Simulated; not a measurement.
# GeH5O2F: results and run times by method

GeH5O2F has 9 atoms, and is taken here as neutral and with spin multiplicity 1. A geometry optimisation at the B3LYP/def2-SVP level (99 basis functions) took 40 s, on 2 threads of an Arm Neoverse V2. Every run below took under a minute.

Neighbour distances at the start include: Ge–F 1.75 Å, Ge–O 1.76 to 1.77 Å, Ge–H 1.52 Å, O–H 0.97 Å. No bond of normal length joins GeH3O2F and H2, which come within 2.22 Å. Geometry optimisation, run with an electronic-structure code. Settings: def2-SVP (99 functions). B3LYP took 40 s on 2 threads of an Arm Neoverse V2. Result: energy −2329.94178 hartree, dipole 0.87 D.

Neighbour distances at the start include: Ge–F 1.72 Å, Ge–O 1.78 to 1.79 Å, Ge–H 1.54 Å, O–H 0.98 Å. No bond of normal length joins GeH3O2F and H2, which come within 2.13 Å. Geometry optimisation, computed with an electronic-structure code. Settings: def2-SVP (99 functions). PBE took 23 s on 2 threads of an Arm Neoverse V2. Result: energy −2329.31578 hartree, dipole 2.32 D.

The B3LYP run was launched with `dft run input.yaml --threads 2 --pin off --max-ram 3072MiB --backend cpu --events-out ev --progress --plain --runs-dir out`.

Times are wall-clock times, each measured once on a host shared with other jobs, which makes it rough. The times of the program are those of a development build of December 2026. Unless noted, its times include a search for a lower state from other starts. Results belong to these settings; their convergence is not shown here.
